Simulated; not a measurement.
# Timings for C3H12BN: HF and r²SCAN

C3H12BN (SMILES B.CCCN) has 17 atoms, and is taken here as neutral and with spin multiplicity 1. A run at the r²SCAN-D4/def2-SVP level (130 basis functions) needed 2.3 s, on 2 threads of an Arm Neoverse V2. Every run below took under ten seconds.

Neighbour distances include: C–N 1.45 Å, C–C 1.52 to 1.53 Å, N–H 1.01 to 1.02 Å, C–H 1.09 to 1.10 Å. No bond of normal length joins C3H9N and BH3, which come within 1.72 Å. Single points, run with an electronic-structure code. Each run used 2 threads of an Arm Neoverse V2.
- r²SCAN-D4 (def2-SVP, 130 functions; no search from other starts): 2.3 s; energy −200.79886 hartree, HOMO–LUMO gap 3.76 eV
- HF (STO-3G, 37 functions): 0.14 s; energy −197.25377 hartree

No ratio is drawn from the two times, since the runs differ in settings.

The r²SCAN-D4/def2-SVP run was launched with `dft run input.yaml --threads 2 --pin off --max-ram 6090MiB --events-out events.jsonl --progress --plain --runs-dir runs`.

Times are wall-clock times, each measured once on a host shared with other jobs, which makes it rough. The times of the program are those of a development build of December 2026. Unless noted, its times include a search for a lower state from other starts. Results belong to these settings; their convergence is not shown here.
